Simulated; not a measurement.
# The cost of calculations on C3H10ClNSi2

C3H10ClNSi2 (SMILES C=C[SiH2]N(C)[SiH2]Cl) has 17 atoms, and is taken here as neutral and with spin multiplicity 1. A run at the CCSD(T)/def2-SVP level (160 basis functions) finished in 45 s, on 4 threads of an Arm Neoverse V1. Every run below took under a minute.

Neighbour distances include: Si–Cl 2.10 Å, Si–N 1.73 to 1.76 Å, Si–C 1.88 Å, C–N 1.48 Å. Single points, computed with an electronic-structure code. Each run used 4 threads of an Arm Neoverse V1.
- MP2 (def2-TZVPP, 390 functions; 19 frozen orbitals): 16 s; energy −1212.56937 hartree, correlation energy −1.14390 hartree
- CCSD(T) (def2-SVP, 160 functions; 19 frozen orbitals): 45 s; energy −1211.88584 hartree, correlation energy −1.02127 hartree

No cost ratio is given, since the runs differ in settings.

Another geometry was used too. Neighbour distances include: Si–Cl 2.02 Å, Si–N 1.72 to 1.74 Å, Si–C 1.88 Å, C–N 1.45 Å. Single point, computed with an electronic-structure code. Settings: def2-SVP (160 functions); no search from other starts. r²SCAN-D4 took 3.3 s on 4 threads of an Arm Neoverse V1. Result: energy −1213.69364 hartree.

The CCSD(T)/def2-SVP run was launched with `dft run input.yaml --threads 4 --pin off --max-ram 7830MiB --events-out events.jsonl --progress --plain --runs-dir runs`.

Each time is the wall time of a single run on a host shared with other jobs, which makes it rough. The program was a development build of December 2026, and later builds may differ in speed. Unless noted, its times include a search for a lower state from other starts. Results belong to these settings; their convergence is not shown here.
